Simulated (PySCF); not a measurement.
# C4H9N2P at 2 levels of theory: results, times and hardware

C4H9N2P (SMILES CN(C)P1(=N)C=C1) has 16 atoms, and is taken here as neutral and with spin multiplicity 1. An NMR calculation at the PBE0/pcSseg-1 level (171 basis functions) took 18 s in PySCF, on 1 thread of an AMD EPYC 7B13 (Zen 3). Every run below took under a minute.

Neighbour distances include: P–N 1.56 to 1.69 Å, C–P 1.75 to 1.76 Å, C–N 1.44 Å, C–C 1.35 Å. NMR calculations, computed with PySCF 2.14.0 (with in-house routines). Settings: pcSseg-1 (171 functions); density fitting. Each one ran with 1 thread of an AMD EPYC 7B13 (Zen 3).

| Method | Mean C shielding (ppm) | Mean H shielding (ppm) | HOMO–LUMO gap (eV) | Wall time | Notes |
| --- | --- | --- | --- | --- | --- |
| KT2 | 84.0 | 27.36 | 3.56 | 30 s |  |
| PBE0 | 79.9 | 27.38 | 5.91 | 18 s | continuum solvent, dimethylsulfoxide |

No cost ratio is given, since the runs differ in settings.

Times are wall-clock times, each measured once on a host shared with other jobs, which makes it rough. The results hold for the settings shown, and need not be converged.
